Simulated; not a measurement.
# What PBE and CCSD(T) cost for B6H4

B6H4 has 10 atoms, and is taken here as neutral and with spin multiplicity 1. A run at the CCSD(T)/def2-TZVPP level (242 basis functions) finished in 3.5 min, on 4 threads of an AMD EPYC 7B13 (Zen 3), building on an earlier run.

Neighbour distances: B–B 1.56 to 1.85 Å, B–H 1.20 to 1.21 Å. Single points, run with an electronic-structure code. Settings: no search from other starts; started from an earlier run. Hardware for each run: 4 threads of an AMD EPYC 7B13 (Zen 3).

| Method | Basis | Energy (hartree) | Correlation energy (hartree) | HOMO–LUMO gap (eV) | Dipole (D) | Wall time | Notes |
| --- | --- | --- | --- | --- | --- | --- | --- |
| PBE-D4 | def2-TZVP (210 functions) | −151.18685 | – | 2.56 | 1.13 | 2.0 s | also forces |
| r²SCAN-D4 | def2-TZVP (210 functions) | −151.32801 | – | 2.92 | – | 2.7 s |  |
| CAM-B3LYP-D4 | def2-TZVP (210 functions) | −151.29388 | – | 6.78 | – | 2.5 s |  |
| PBE0-D4 | def2-TZVP (210 functions) | −151.21730 | – | 4.42 | – | 2.4 s |  |
| ωB97M-V | def2-TZVP (210 functions) | −151.33834 | – | 8.44 | – | 5.0 s |  |
| MP2 | def2-TZVP (210 functions) | −150.91256 | −0.61745 | – | – | 2.0 s | 6 frozen orbitals |
| CCSD(T) | def2-TZVPP (242 functions) | −150.99118 | −0.69545 | – | – | 3.5 min | 6 frozen orbitals |

No ratio to PBE-D4/def2-TZVP is drawn for the higher levels, since the runs differ in settings.

The CCSD(T)/def2-TZVPP run was launched with `dft run in.yaml --threads 4 --pin off --events-out ev --progress --plain --max-ram 4787MiB`.

Times are wall-clock times, each measured once on a shared host, where other jobs can slow it. The program was a development build of December 2026, and later builds may differ in speed. Results belong to these settings; their convergence is not shown here.
